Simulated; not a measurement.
# The cost of calculations on CH3Si3

CH3Si3 (SMILES [H+].[H+].[Si-2]=[Si]1C=[Si-]1) has 7 atoms, and is taken here with a charge of −1 and with spin multiplicity 1. A run at the r²SCAN-D4/def2-SVPD level (116 basis functions) needed 4.5 s, on 2 threads of an Arm Neoverse N1.

Neighbour distances: Si–Si 2.21 to 2.31 Å, Si–C 1.82 to 1.84 Å, C–H 1.08 Å. No bond of normal length joins CHSi3, H and H, which come within 2.01 Å. Single points, computed with an electronic-structure code. Each one ran with 2 threads of an Arm Neoverse N1.
- r²SCAN-D4 (def2-SVPD, 116 functions; no search from other starts): 4.5 s; energy −907.87382 hartree, HOMO–LUMO gap 2.05 eV
- HF (STO-3G, 35 functions): 0.24 s; energy −895.47565 hartree

No ratio is drawn from the two times, since the runs differ in settings.

The r²SCAN-D4/def2-SVPD run was launched with `dft run input.yaml --threads 2 --pin off --max-ram 4350MiB --events-out events.jsonl --progress --plain --runs-dir runs`.

Each time is the wall time of a single run on a host shared with other jobs, which makes it rough. The times of the program are those of a development build of December 2026. Unless noted, its times include a search for a lower state from other starts. Results belong to these settings; their convergence is not shown here.
